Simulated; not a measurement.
# The cost of calculations on LuCuTe2

The system is a crystal of composition LuCuTe2. A run at the HSE06 level (4 atoms, 6×6×4 k mesh) took 4.4 min, on 2 threads of an Arm Neoverse V2. Every run below took under five minutes.

Cell: 4 atoms, space group P-3m1, edges of 4.193, 4.193 and 6.633 Å, angles of 90°, 90° and 120°, 25.25 Å³ per atom. Single points with forces and stress, run with an electronic-structure code. Settings: no spin polarisation. Each run used 2 threads of an Arm Neoverse V2.

| Method | Basis | k mesh | Gap (eV) | Pressure (GPa) | Largest force (eV/Å) | Wall time | Notes |
| --- | --- | --- | --- | --- | --- | --- | --- |
| PBE | PAW, 420 eV | 12×12×4 | 0.29 | 0.6 | 0.144 | 13 s | also bands on a path |
| r²SCAN | PAW, 500 eV | 6×6×4 | 0.55 | 0.0 | 0.000 | 10 s |  |
| HSE06 | PAW, 420 eV | 6×6×4 | 1.03 | 0.9 | 0.025 | 4.4 min | also bands on a path |
| PBE0 | PAW, 420 eV | 6×6×4 | 1.64 | 0.9 | 0.033 | 4.5 min | also bands on a path and fields on a grid |

No ratio to PBE is drawn for r²SCAN, HSE06 or PBE0, since the runs differ in settings.

Starting cell: 4 atoms, space group P-3m1, edges of 4.213, 4.213 and 6.633 Å, angles of 90°, 90° and 120°, 25.49 Å³ per atom. Relaxations of cell and atoms, computed with an electronic-structure code. Further output: fields on a grid. Settings: a 6×6×4 k mesh; no spin polarisation. Hardware for each run: 2 threads of an Arm Neoverse V2.

| Method | Basis | Relaxed volume (Å³/atom) | Gap (eV) | Wall time |
| --- | --- | --- | --- | --- |
| PBEsol | PAW, 420 eV | 23.99 | 0.04 | 26 s |
| r²SCAN | PAW, 500 eV | 25.25 | 0.55 | 45 s |

No cost ratio is given, since the runs differ in settings.

The HSE06 run was launched with `dft run input.yaml --threads 2 --pin off --max-ram 2211MiB --backend cpu --events-out ev --progress --plain --runs-dir out`.

Each time is the wall time of a single run on a shared host, where other jobs can slow it. The program was a development build of December 2026, and later builds may differ in speed. Gaps are read on the k mesh, which can miss the band edges. Results belong to these settings; their convergence is not shown here.
